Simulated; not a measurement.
The cost of calculations on Rb2F2

Rb2F2 has 4 atoms, and is taken here as neutral and with spin multiplicity 3, which need not be its ground state. A run at the CCSD(T)/def2-TZVPP level (142 basis functions) needed 43 s, on 4 threads of an Arm Neoverse V2, building on an earlier run. Every run below took under a minute.

Neighbour distances: Rb–Rb 4.22 Å, Rb–F 2.71 Å. Single points, computed with an electronic-structure code. Settings: unrestricted; no search from other starts. Each one ran with 4 threads of an Arm Neoverse V2.

Method        Basis                       Energy (hartree)  Correlation energy (hartree)  Wall time  Notes
BLYP-D4       def2-TZVP (128 functions)   −247.88795        –                             6.0 s      core potential; started from an earlier run
PBE-D4        def2-TZVP (128 functions)   −247.76553        –                             4.5 s      core potential; started from an earlier run
r²SCAN-D4     def2-TZVP (128 functions)   −247.89000        –                             9.5 s      core potential; started from an earlier run
HF            STO-3G (54 functions)       −6011.21821       –                             0.75 s
CAM-B3LYP-D4  def2-TZVP (128 functions)   −247.83181        –                             6.5 s      core potential; started from an earlier run
LC-ωPBE       def2-TZVP (128 functions)   −247.84643        –                             6.5 s      core potential; started from an earlier run
r²SCAN0-D4    def2-TZVP (128 functions)   −247.81179        –                             12 s       core potential; started from an earlier run
PBE-QIDH      def2-TZVP (128 functions)   −247.54637        –                             11 s       2 frozen orbitals; core potential; started from an earlier run
MP2           def2-TZVP (128 functions)   −247.15581        −0.61013                      1.6 s      2 frozen orbitals; core potential; started from an earlier run
RPA@PBE       def2-TZVP (128 functions)   −247.55334        −1.10785                      5.5 s      2 frozen orbitals; core potential; started from an earlier run
CCSD(T)       def2-TZVPP (142 functions)  −247.25504        −0.70906                      43 s       2 frozen orbitals; core potential; started from an earlier run

No ratio to PBE-D4/def2-TZVP is drawn for the higher levels, because of different settings or a start from an earlier run. ⟨S²⟩ of the unrestricted determinant reaches 2.48, against 2.00 for a pure spin state.

The CCSD(T)/def2-TZVPP run was launched with:
    dft run in.yaml --threads 4 --pin off --events-out ev --progress --plain --max-ram 3916MiB

Times are wall-clock times, each measured once on a shared host, where other jobs can slow it. The program was a development build of December 2026, and later builds may differ in speed. The results hold for the settings shown, and need not be converged.
